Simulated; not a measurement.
# La7: results and run times by method

La7 has 7 atoms, and is taken here with a charge of −1 and with spin multiplicity 1. A run at the RPA@PBE/def2-TZVPD level (301 basis functions) needed 74 s, on 4 threads of an Intel Xeon Platinum 8375C (Ice Lake), building on an earlier run. Every run below took under five minutes.

Neighbour distances: La–La 3.29 to 3.60 Å. Single points, run with an electronic-structure code. Settings: def2-TZVPD (301 functions); no search from other starts; core potential; started from an earlier run. Each one ran with 4 threads of an Intel Xeon Platinum 8375C (Ice Lake).

| Method | Energy (hartree) | Correlation energy (hartree) | HOMO–LUMO gap (eV) | Wall time | Notes |
| --- | --- | --- | --- | --- | --- |
| PBE-D4 | −221.18265 | – | 0.29 | 14 s | also forces |
| r²SCAN-D4 | −221.07398 | – | 0.41 | 26 s |  |
| HF | −217.66136 | – | 3.47 | 3.7 min |  |
| HSE06-D4 | −220.96356 | – | 0.66 | 17 s |  |
| PBE0-D4 | −220.95658 | – | 1.32 | 26 s |  |
| B2PLYP | −220.38117 | – | – | 47 s | no frozen orbitals |
| MP2 | −219.64630 | −1.98495 | – | 71 s | no frozen orbitals |
| RPA@PBE | −220.19991 | −2.66649 | – | 74 s | no frozen orbitals |

No ratio to PBE-D4 is drawn for the higher levels, since the runs differ in settings.

The RPA@PBE run was launched with `dft run in.yaml --threads 4 --pin off --events-out ev --progress --plain --max-ram 4787MiB`.

Times are wall-clock times, each measured once on a host shared with other jobs, which makes it rough. The program was a development build of December 2026, and later builds may differ in speed. Results belong to these settings; their convergence is not shown here.
